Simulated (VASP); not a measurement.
# Timings for PrZn: PBE, HSE06 and more

The system is a crystal of composition PrZn. A run at the HSE06 level (2 atoms, 4×4×4 k mesh) needed 70 min in VASP, with 1 MPI rank on an Intel Xeon.

Cell: 2 atoms, space group Pm-3m, edges of 3.692 Å, angles of 90°, 25.16 Å³ per atom. Single points with populations, computed with VASP 6.6.1. Settings: spin-polarised.

| Method | Basis | k mesh | Gap (eV) | Pressure (GPa) | Net moment (μB) | Wall time | Hardware |
| --- | --- | --- | --- | --- | --- | --- | --- |
| PBE | PAW (Pr, Zn), 520 eV | 7×7×7 | none | −0.1 | 2.68 | 50 s | 1 MPI rank, Intel Xeon Platinum 8559C (Emerald Rapids) |
| r²SCAN | PAW (Pr, Zn), 800 eV | 4×4×4 | none | −0.6 | 2.60 | 2.5 min | 1 MPI rank, Intel Xeon Platinum 8488C (Sapphire Rapids) |
| HSE06 | PAW (Pr, Zn), 520 eV | 4×4×4 | none | −1.0 | 2.25 | 70 min | 1 MPI rank, Intel Xeon |

No ratio to PBE is drawn for r²SCAN or HSE06, since the runs differ in hardware and settings. The times of r²SCAN and HSE06 include a first step with PBE, which took 59 s and 30 s.

The starting cell is the same as above. Relaxation of cell and atoms, computed with VASP 6.6.1. Further output: populations. Settings: plane waves to 600 eV with PAW (Pr, Zn); a 7×7×7 k mesh; spin-polarised. revTPSS took 31 min with 1 MPI rank on an AMD EPYC 7R13 (Zen 3). Result: relaxed volume 23.56 Å³/atom, no gap, net moment 2.81 μB.

Each step of the HSE06 run was launched with `mpirun -np 1 vasp_std > vasp.out`.

Each time is the wall time of a single run on a shared host, where other jobs can slow it. Some runs may not have reached the lowest state. Results belong to these settings; their convergence is not shown here.
